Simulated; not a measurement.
What HF and r²SCAN cost for C2H5GeO

C2H5GeO (SMILES C=C[O][GeH2]) has 9 atoms, and is taken here as neutral and with spin multiplicity 2. A run at the r²SCAN-D4/def2-SVP level (99 basis functions) finished in 7.8 s, on 2 threads of an Intel Xeon at 2.5 GHz (Skylake/Cascade Lake). Every run below took under ten seconds.

Neighbour distances include: Ge–O 1.81 Å, C–O 1.33 Å, C–C 1.33 Å, Ge–H 1.58 to 1.61 Å. Single points, computed with an electronic-structure code. Settings: unrestricted. Each one ran with 2 threads of an Intel Xeon at 2.5 GHz (Skylake/Cascade Lake).

Method     Basis                    Energy (hartree)  Wall time  Notes
r²SCAN-D4  def2-SVP (99 functions)  −2230.91101       7.8 s      no search from other starts
HF         STO-3G (38 functions)    −2203.21976       2.5 s

No cost ratio is given, since the runs differ in settings. ⟨S²⟩ of the unrestricted determinant reaches 0.99, against 0.75 for a pure spin state.

The r²SCAN-D4/def2-SVP run was launched with:
    dft run input.yaml --threads 2 --pin off --max-ram 4350MiB --events-out events.jsonl --progress --plain --runs-dir runs

Each time is the wall time of a single run on a host shared with other jobs, which makes it rough. The program was a development build of December 2026, and later builds may differ in speed. Unless noted, its times include a search for a lower state from other starts. The results hold for the settings shown, and need not be converged.
